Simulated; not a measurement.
# C2H3AgFN at 2 levels of theory: results, times and hardware

C2H3AgFN has 8 atoms, and is taken here with a charge of +1 and with spin multiplicity 2. A run at the B3LYP-D4/def2-SVP level (102 basis functions) took 30 s, on 1 thread of an Arm Neoverse V1. Every run below took under a minute.

Neighbour distances include: Ag–F 1.95 Å, Ag–N 2.05 Å, C–N 1.15 Å, C–C 1.45 Å. Single point with forces, computed with an electronic-structure code. Settings: def2-SVP (102 functions); unrestricted; core potential. B3LYP-D4 took 30 s on 1 thread of an Arm Neoverse V1. Result: energy −379.12274 hartree.

Another geometry was used too. Neighbour distances include: Ag–F 2.01 Å, Ag–N 2.26 Å, C–N 1.13 Å, C–C 1.47 Å. Single point with forces, computed with an electronic-structure code. Settings: def2-SVP (102 functions); unrestricted; core potential. HF took 46 s on 1 thread of an Intel Xeon 6975P-C (Granite Rapids). Result: energy −377.00051 hartree.

The B3LYP-D4 run was launched with `dft run input.yaml --threads 1 --pin off --max-ram 2560MiB --backend cpu --events-out ev --progress --plain --runs-dir out`.

Each time is the wall time of a single run on a host shared with other jobs, which makes it rough. The program was a development build of December 2026, and later builds may differ in speed. Unless noted, its times include a search for a lower state from other starts. The results hold for the settings shown, and need not be converged.
